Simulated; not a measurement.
# How long does CCSD(T) take for C6H3NOS?

C6H3NOS (SMILES C#Cc1nc(C=O)cs1) has 12 atoms, and is taken here as neutral and with spin multiplicity 1. A run at the CCSD(T)/def2-SVP level (145 basis functions) needed 3.0 min, on 2 threads of an AMD EPYC (Zen 3). Every run below took under five minutes.

Neighbour distances include: C–S 1.71 to 1.77 Å, C–O 1.21 Å, C–N 1.31 to 1.37 Å, C–C 1.21 to 1.48 Å. Single points, run with an electronic-structure code. Each one ran with 2 threads of an AMD EPYC (Zen 3).

| Method | Basis | Energy (hartree) | Correlation energy (hartree) | Wall time | Notes |
| --- | --- | --- | --- | --- | --- |
| MP2 | def2-TZVPP (332 functions) | −757.36477 | −1.51489 | 66 s | 13 frozen orbitals |
| CCSD(T) | def2-SVP (145 functions) | −756.62025 | −1.32088 | 3.0 min | 13 frozen orbitals |

No cost ratio is given, since the runs differ in settings.

Another geometry was used too. Neighbour distances include: C–S 1.70 to 1.78 Å, C–O 1.20 Å, C–N 1.28 to 1.36 Å, C–C 1.20 to 1.46 Å. Single point, computed with an electronic-structure code. Settings: def2-SVP (145 functions); no search from other starts. r²SCAN-D4 took 11 s on 2 threads of an AMD EPYC (Zen 3). Result: energy −757.90604 hartree, HOMO–LUMO gap 3.31 eV.

The CCSD(T)/def2-SVP run was launched with `dft run input.yaml --threads 2 --pin off --max-ram 5220MiB --events-out events.jsonl --progress --plain --runs-dir runs`.

Times are wall-clock times, each measured once on a host shared with other jobs, which makes it rough. The program was a development build of December 2026, and later builds may differ in speed. Unless noted, its times include a search for a lower state from other starts. The results hold for the settings shown, and need not be converged.
